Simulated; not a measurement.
# How long does CCSD(T) take for C5H6BNS?

C5H6BNS (SMILES Bc1nc(C=C)cs1) has 14 atoms, and is taken here as neutral and with spin multiplicity 1. A run at the CCSD(T)/def2-SVP level (146 basis functions) needed 2.7 min, on 2 threads of an AMD EPYC (Zen 3).

Neighbour distances include: C–S 1.70 to 1.79 Å, C–N 1.33 to 1.36 Å, C–C 1.35 to 1.47 Å, B–C 1.53 Å. Single points, computed with an electronic-structure code. Each one ran with 2 threads of an AMD EPYC (Zen 3).
- MP2 (def2-TZVPP, 343 functions; 12 frozen orbitals): 60 s; energy −670.82149 hartree, correlation energy −1.26677 hartree
- CCSD(T) (def2-SVP, 146 functions; 12 frozen orbitals): 2.7 min; energy −670.24587 hartree, correlation energy −1.13292 hartree

No cost ratio is given, since the runs differ in settings.

Another geometry was used too. Neighbour distances include: C–S 1.70 to 1.79 Å, C–N 1.29 to 1.35 Å, C–C 1.33 to 1.45 Å, B–C 1.53 Å. Single point, computed with an electronic-structure code. Settings: def2-SVP (146 functions); no search from other starts. r²SCAN-D4 took 11 s on 2 threads of an AMD EPYC (Zen 3). Result: energy −671.37684 hartree, HOMO–LUMO gap 3.02 eV.

The CCSD(T)/def2-SVP run was launched with `dft run input.yaml --threads 2 --pin off --max-ram 5220MiB --events-out events.jsonl --progress --plain --runs-dir runs`.

Times are wall-clock times, each measured once on a shared host, where other jobs can slow it. The program was a development build of December 2026, and later builds may differ in speed. Unless noted, its times include a search for a lower state from other starts. Results belong to these settings; their convergence is not shown here.
